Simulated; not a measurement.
# What HF and r²SCAN cost for CH2NaPSn

CH2NaPSn has 6 atoms, and is taken here as neutral and with spin multiplicity 1. A run at the r²SCAN-D4/def2-SVP level (83 basis functions) needed 1.6 s, on 2 threads of an Arm Neoverse V2.

Neighbour distances include: Sn–P 2.30 Å, Na–Sn 2.94 Å, Na–P 2.84 Å, C–P 1.69 Å. Single points, run with an electronic-structure code. Each one ran with 2 threads of an Arm Neoverse V2.

| Method | Basis | Energy (hartree) | Wall time | Notes |
| --- | --- | --- | --- | --- |
| r²SCAN-D4 | def2-SVP (83 functions) | −757.02681 | 1.6 s | no search from other starts; core potential |
| HF | STO-3G (52 functions) | −6498.44510 | 0.42 s |  |

No cost ratio is given, since the runs differ in settings.

The r²SCAN-D4/def2-SVP run was launched with `dft run input.yaml --threads 2 --pin off --max-ram 4350MiB --events-out events.jsonl --progress --plain --runs-dir runs`.

Times are wall-clock times, each measured once on a host shared with other jobs, which makes it rough. The program was a development build of December 2026, and later builds may differ in speed. Unless noted, its times include a search for a lower state from other starts. Results belong to these settings; their convergence is not shown here.
